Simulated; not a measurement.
# How long does r²SCAN take for CClLi2Si?

CClLi2Si (SMILES Cl[Si]1[Li]2[Li][C]21) has 5 atoms, and is taken here as neutral and with spin multiplicity 2. A run at the r²SCAN-D4/def2-SVP level (68 basis functions) took 6.0 s, on 1 thread of an Intel Xeon Platinum 8259CL (Cascade Lake).

Neighbour distances include: Si–Cl 2.07 Å, Si–C 1.70 Å, Li–Si 2.75 Å, Li–C 2.10 to 2.14 Å. Single points, run with an electronic-structure code. Settings: unrestricted. Hardware for each run: 1 thread of an Intel Xeon Platinum 8259CL (Cascade Lake).

| Method | Basis | Energy (hartree) | Wall time | Notes |
| --- | --- | --- | --- | --- |
| r²SCAN-D4 | def2-SVP (68 functions) | −802.38337 | 6.0 s | no search from other starts |
| HF | STO-3G (33 functions) | −792.15030 | 1.8 s |  |

No cost ratio is given, since the runs differ in settings. ⟨S²⟩ of the unrestricted determinant reaches 1.77, against 0.75 for a pure spin state.

The r²SCAN-D4/def2-SVP run was launched with `dft run input.yaml --threads 1 --pin off --max-ram 2610MiB --events-out events.jsonl --progress --plain --runs-dir runs`.

Each time is the wall time of a single run on a shared host, where other jobs can slow it. The times of the program are those of a development build of December 2026. Unless noted, its times include a search for a lower state from other starts. Results belong to these settings; their convergence is not shown here.
